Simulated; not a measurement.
Timings for CH5FN2Si: BLYP, CCSD(T) and more

CH5FN2Si (SMILES N=C(F)N[SiH3]) has 10 atoms, and is taken here as neutral and with spin multiplicity 1. A run at the CCSD(T)/def2-TZVPP level (236 basis functions) took 2.0 min, on 4 threads of an Arm Neoverse V1. Every run below took under five minutes.

Neighbour distances include: Si–N 1.75 Å, C–F 1.35 Å, C–N 1.25 to 1.35 Å, Si–H 1.48 to 1.49 Å. Single points, computed with an electronic-structure code. Each one ran with 4 threads of an Arm Neoverse V1.

Method     Basis                       Energy (hartree)  Correlation energy (hartree)  HOMO–LUMO gap (eV)  Dipole (D)  Wall time  Notes
BLYP-D4    def2-TZVPP (236 functions)  −540.04796        –                             5.64                –           1.6 s
revPBE-D4  def2-TZVPP (236 functions)  −539.97333        –                             5.71                –           1.6 s
B97M-V     def2-TZVPP (236 functions)  −539.96299        –                             6.18                –           7.0 s
r²SCAN-D4  def2-TZVPP (236 functions)  −539.94287        –                             6.45                1.67        3.9 s      also forces
HSE06-D4   def2-TZVPP (236 functions)  −539.68634        –                             7.05                –           2.7 s
LC-ωPBE    def2-TZVPP (236 functions)  −539.85005        –                             12.70               –           2.2 s
PBE0-D4    def2-TZVPP (236 functions)  −539.70514        –                             7.83                –           2.3 s
B2PLYP     def2-TZVPP (236 functions)  −539.79857        –                             –                   –           4.5 s      9 frozen orbitals
MP2        def2-QZVPP (448 functions)  −539.22264        −1.00963                      –                   –           18 s       9 frozen orbitals
RPA@PBE    def2-TZVPP (236 functions)  −539.62886        −1.50178                      –                   –           4.2 s      9 frozen orbitals
CCSD(T)    def2-TZVPP (236 functions)  −539.19736        −1.00480                      –                   –           2.0 min    9 frozen orbitals

On like hardware and at like settings, B2PLYP/def2-TZVPP took about 2.7 times as long as BLYP-D4/def2-TZVPP, RPA@PBE/def2-TZVPP about 2.6 times and CCSD(T)/def2-TZVPP about 73 times. No ratio to BLYP-D4/def2-TZVPP is drawn for r²SCAN-D4/def2-TZVPP or MP2/def2-QZVPP, since the runs differ in settings.

The CCSD(T)/def2-TZVPP run was launched with:
    dft run in.yaml --threads 4 --pin off --events-out ev --progress --plain --max-ram 10444MiB

Times are wall-clock times, each measured once on a shared host, where other jobs can slow it. The times of the program are those of a development build of December 2026. Unless noted, its times include a search for a lower state from other starts. Results belong to these settings; their convergence is not shown here.
